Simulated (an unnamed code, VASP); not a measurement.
# LuF3 at 2 levels of theory: results, times and hardware

The system is a crystal of composition LuF3. A relaxation of cell and atoms at the r²SCAN+rVV10 level (8 atoms, 4×4×8 k mesh) took 3.3 min in the unnamed code, on 4 threads of an Arm Neoverse V1.

Starting cell: 8 atoms, space group Cmcm, edges of 6.498, 6.498 and 3.300 Å, angles of 90°, 90° and 62.6°, 15.46 Å³ per atom. Relaxation of cell and atoms, computed with the unnamed code. Settings: plane waves to 500 eV with PAW; a 4×4×8 k mesh; no spin polarisation. r²SCAN+rVV10 took 3.3 min on 4 threads of an Arm Neoverse V1. Result: relaxed volume 13.11 Å³/atom, gap 6.92 eV.

The cell is the same as at the start above. Single point with forces, stress and fields on a grid, computed with VASP 6.6.1. Settings: plane waves to 600 eV with PAW (F, Lu); a 4×4×6 k mesh; no spin polarisation; PBEsol, with 1 MPI rank on an AMD EPYC (Zen 5). Result: gap 6.54 eV, pressure 0.2 GPa, largest force 0.123 eV/Å.

The r²SCAN+rVV10 run was launched with `dft run input.yaml --threads 4 --pin off --max-ram 4608MiB --backend cpu --events-out ev --progress --plain --runs-dir out`.

Each time is the wall time of a single run on a shared host, where other jobs can slow it. The times of the unnamed code are those of a development build of December 2026. Gaps are read on the k mesh, which can miss the band edges. Results belong to these settings; their convergence is not shown here.
